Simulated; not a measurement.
# How long does r²SCAN take for C4H4BrFO?

C4H4BrFO (SMILES CC(=C=O)C(F)Br) has 11 atoms, and is taken here as neutral and with spin multiplicity 1. A run at the r²SCAN-D4/def2-SVP level (136 basis functions) took 2.3 s, on 4 threads of an Arm Neoverse V1.

Neighbour distances include: C–Br 2.00 Å, C–F 1.35 Å, C–O 1.16 Å, C–C 1.30 to 1.51 Å. Single points, computed with an electronic-structure code. Hardware for each run: 4 threads of an Arm Neoverse V1.

| Method | Basis | Energy (hartree) | Wall time | Notes |
| --- | --- | --- | --- | --- |
| r²SCAN-D4 | def2-SVP (136 functions) | −2903.28273 | 2.3 s | no search from other starts |
| HF | STO-3G (52 functions) | −2868.42855 | 0.34 s |  |

No cost ratio is given, since the runs differ in settings.

The r²SCAN-D4/def2-SVP run was launched with `dft run input.yaml --threads 4 --pin off --max-ram 7830MiB --events-out events.jsonl --progress --plain --runs-dir runs`.

Times are wall-clock times, each measured once on a shared host, where other jobs can slow it. The program was a development build of December 2026, and later builds may differ in speed. Unless noted, its times include a search for a lower state from other starts. Results belong to these settings; their convergence is not shown here.
